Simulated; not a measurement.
# Timings for NaMgPb2: PBE and r²SCAN

The system is a crystal of composition NaMgPb2. A relaxation of cell and atoms at the r²SCAN level (4 atoms, 12×12×12 k mesh) needed 88 s, on 1 thread of an Arm Neoverse V1. Every run below took under five minutes.

Starting cell: 4 atoms, space group Fm-3m, edges of 5.291 Å, angles of 60°, 26.19 Å³ per atom. Relaxations of cell and atoms, computed with an electronic-structure code. Settings: a 12×12×12 k mesh; no spin polarisation. Hardware for each run: 1 thread of an Arm Neoverse V1.
- PBE (plane waves to 420 eV with PAW): 52 s; relaxed volume 27.25 Å³/atom, no gap
- r²SCAN (plane waves to 500 eV with PAW): 88 s; relaxed volume 26.28 Å³/atom, no gap

No ratio is drawn from the two times, since the runs differ in settings.

The r²SCAN run was launched with `dft run input.yaml --threads 1 --pin off --max-ram 2560MiB --backend cpu --events-out ev --progress --plain --runs-dir out`.

Times are wall-clock times, each measured once on a shared host, where other jobs can slow it. The program was a development build of December 2026, and later builds may differ in speed. The results hold for the settings shown, and need not be converged.
